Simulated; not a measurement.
# C2H6F2Sn at 4 levels of theory: results, times and hardware

C2H6F2Sn (SMILES C[CH2][SnH]([F])[F]) has 11 atoms, and is taken here as neutral and with spin multiplicity 1. A run at the CCSD(T)/def2-SVP level (112 basis functions) took 10 s, on 2 threads of an Intel Xeon 6975P-C (Granite Rapids). Every run below took under a minute.

Neighbour distances include: Sn–F 1.95 Å, Sn–C 2.16 Å, C–C 1.53 Å, Sn–H 1.71 Å. Single points, run with an electronic-structure code. Settings: core potential. Each run used 2 threads of an Intel Xeon 6975P-C (Granite Rapids).

| Method | Basis | Energy (hartree) | Correlation energy (hartree) | HOMO–LUMO gap (eV) | Dipole (D) | Wall time | Notes |
| --- | --- | --- | --- | --- | --- | --- | --- |
| PBE0 | def2-SVPD (166 functions) | −493.38121 | – | 7.82 | 4.37 | 3.9 s | also forces |
| MP2 | def2-TZVPP (258 functions) | −492.82047 | −1.18425 | – | – | 4.5 s | 8 frozen orbitals |
| CCSD(T) | def2-SVP (112 functions) | −492.11483 | −0.83787 | – | – | 10 s | 8 frozen orbitals |

No ratio to PBE0/def2-SVPD is drawn for MP2/def2-TZVPP or CCSD(T)/def2-SVP, since the runs differ in settings.

Another geometry was used too. Neighbour distances include: Sn–F 1.99 Å, Sn–C 2.24 Å, C–C 1.51 Å, Sn–H 1.75 Å. Single point, run with an electronic-structure code. Settings: def2-SVP (112 functions); no search from other starts; core potential. r²SCAN-D4 took 0.94 s on 2 threads of an Intel Xeon 6975P-C (Granite Rapids). Result: energy −493.57503 hartree, HOMO–LUMO gap 5.64 eV.

The CCSD(T)/def2-SVP run was launched with `dft run input.yaml --threads 2 --pin off --max-ram 4350MiB --events-out events.jsonl --progress --plain --runs-dir runs`.

Each time is the wall time of a single run on a host shared with other jobs, which makes it rough. The times of the program are those of a development build of December 2026. Unless noted, its times include a search for a lower state from other starts. Results belong to these settings; their convergence is not shown here.
